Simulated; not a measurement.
# Ag3In: results and run times by method

The system is a crystal of composition Ag3In. A relaxation of cell and atoms at the r²SCAN level (4 atoms, 18×18×6 k mesh) took 4.3 min, on 1 thread of a virtual AMD Turin (Zen 5).

Starting cell: 4 atoms, space group P-6m2, edges of 3.086, 3.086 and 9.473 Å, angles of 90°, 90° and 120°, 19.53 Å³ per atom. Relaxations of cell and atoms, run with an electronic-structure code. Settings: an 18×18×6 k mesh; no spin polarisation.
- PBE (plane waves to 420 eV with PAW): 4.1 min on 1 thread of an Arm Neoverse V2; relaxed volume 19.48 Å³/atom, no gap
- r²SCAN (plane waves to 500 eV with PAW): 4.3 min on 1 thread of a virtual AMD Turin (Zen 5); relaxed volume 18.81 Å³/atom, no gap

No ratio is drawn from the two times, since the runs differ in hardware and settings.

The r²SCAN run was launched with `dft run input.yaml --threads 1 --pin off --max-ram 3072MiB --backend cpu --events-out ev --progress --plain --runs-dir out`.

Times are wall-clock times, each measured once on a host shared with other jobs, which makes it rough. The program was a development build of December 2026, and later builds may differ in speed. The results hold for the settings shown, and need not be converged.
